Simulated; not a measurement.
# NaGePNH5 at 2 levels of theory: results, times and hardware

NaGePNH5 has 9 atoms, and is taken here as neutral and with spin multiplicity 1. A run at the r²SCAN-D4/def2-SVP level (104 basis functions) took 3.3 s, on 2 threads of an Intel Xeon at 2.5 GHz (Skylake/Cascade Lake). Every run below took under ten seconds.

Neighbour distances include: Ge–P 2.37 Å, Na–Ge 2.86 Å, Na–P 3.25 Å, P–N 1.77 Å. Single points, run with an electronic-structure code. Each run used 2 threads of an Intel Xeon at 2.5 GHz (Skylake/Cascade Lake).
- r²SCAN-D4 (def2-SVP, 104 functions; no search from other starts): 3.3 s; energy −2637.83691 hartree
- HF (STO-3G, 46 functions): 0.59 s; energy −2605.10421 hartree

No ratio is drawn from the two times, since the runs differ in settings.

The r²SCAN-D4/def2-SVP run was launched with `dft run input.yaml --threads 2 --pin off --max-ram 4350MiB --events-out events.jsonl --progress --plain --runs-dir runs`.

Times are wall-clock times, each measured once on a host shared with other jobs, which makes it rough. The times of the program are those of a development build of December 2026. Unless noted, its times include a search for a lower state from other starts. Results belong to these settings; their convergence is not shown here.
